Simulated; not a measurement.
# Timings for RbO4Cl: PBE, HSE06 and more

The system is a crystal of composition RbO4Cl. A run at the HSE06 level (6 atoms, 4×4×4 k mesh) needed 8.0 min, on 1 thread of an Intel Xeon 6975P-C (Granite Rapids). Every run below took under ten minutes.

Cell: 6 atoms, space group I-42m, edges of 5.529 Å, angles of 117°, 117° and 95.2°, 20.71 Å³ per atom. Single points, run with an electronic-structure code. Settings: no spin polarisation. Each run used 1 thread of an Intel Xeon 6975P-C (Granite Rapids).

| Method | Basis | k mesh | Gap (eV) | Pressure (GPa) | Largest force (eV/Å) | Wall time | Notes |
| --- | --- | --- | --- | --- | --- | --- | --- |
| PBE | PAW, 420 eV | 6×6×6 | 5.38 | – | – | 17 s | started from an earlier run; also bands on a path |
| r²SCAN | PAW, 500 eV | 6×6×6 | 6.10 | −2.7 | 0.794 | 9.4 s | also forces and stress |
| HSE06 | PAW, 420 eV | 4×4×4 | 7.22 | −3.8 | 1.430 | 8.0 min | also forces, stress, bands on a path, DOS and populations |

No ratio to PBE is drawn for r²SCAN or HSE06, since the runs differ in settings. The forces show that the atoms are well away from equilibrium.

The HSE06 run was launched with `dft run input.yaml --threads 1 --pin off --max-ram 2560MiB --backend cpu --events-out ev --progress --plain --runs-dir out`.

Times are wall-clock times, each measured once on a shared host, where other jobs can slow it. The times of the program are those of a development build of December 2026. Gaps are read on the k mesh, which can miss the band edges. Results belong to these settings; their convergence is not shown here.
